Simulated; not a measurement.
C3H9Sn: results and run times by method

C3H9Sn has 13 atoms, and is taken here as neutral and with spin multiplicity 2. A run at the CCSD(T)/def2-TZVP level (190 basis functions) needed 3.4 min, on 8 threads of an Intel Xeon Platinum 8259CL (Cascade Lake).

Neighbour distances: Sn–C 2.18 Å, C–H 1.10 Å. Single points, run with an electronic-structure code. Settings: unrestricted; core potential. Hardware for each run: 8 threads of an Intel Xeon Platinum 8259CL (Cascade Lake).

Method     Basis                      Energy (hartree)  Dipole (D)  Wall time  Notes
LDA        def2-TZVPP                 −332.54409        0.45        2.8 s      also forces
PBE-D4     def2-TZVPP                 −333.87852        0.38        4.0 s      also forces
B97M-V     def2-TZVPP                 −334.05006        0.25        16 s       also forces
r²SCAN-D4  def2-TZVPP                 −334.05728        0.32        6.5 s      also forces
B3LYP-D4   def2-TZVPP                 −334.15080        0.24        8.4 s      also forces
PBE0-D4    def2-TZVPP                 −333.91185        0.31        6.7 s      also forces
ωB97M-V    def2-TZVPP                 −333.91812        0.19        15 s       also forces
PBE-QIDH   def2-TZVPP                 −333.69240        –           16 s
MP2        def2-TZVPP                 −333.07207        –           5.1 s
CCSD(T)    def2-TZVP (190 functions)  −333.11541        –           3.4 min

No ratio to PBE-D4/def2-TZVPP is drawn for the higher levels, because of different settings or searches for a lower state.

The CCSD(T)/def2-TZVP run was launched with:
    dft run input.yaml --threads 8 --pin off --max-ram 18432MiB --backend cpu --events-out ev --progress --plain --runs-dir out

Each time is the wall time of a single run on a shared host, where other jobs can slow it. The program was a development build of December 2026, and later builds may differ in speed. Unless noted, its times include a search for a lower state from other starts. The results hold for the settings shown, and need not be converged.
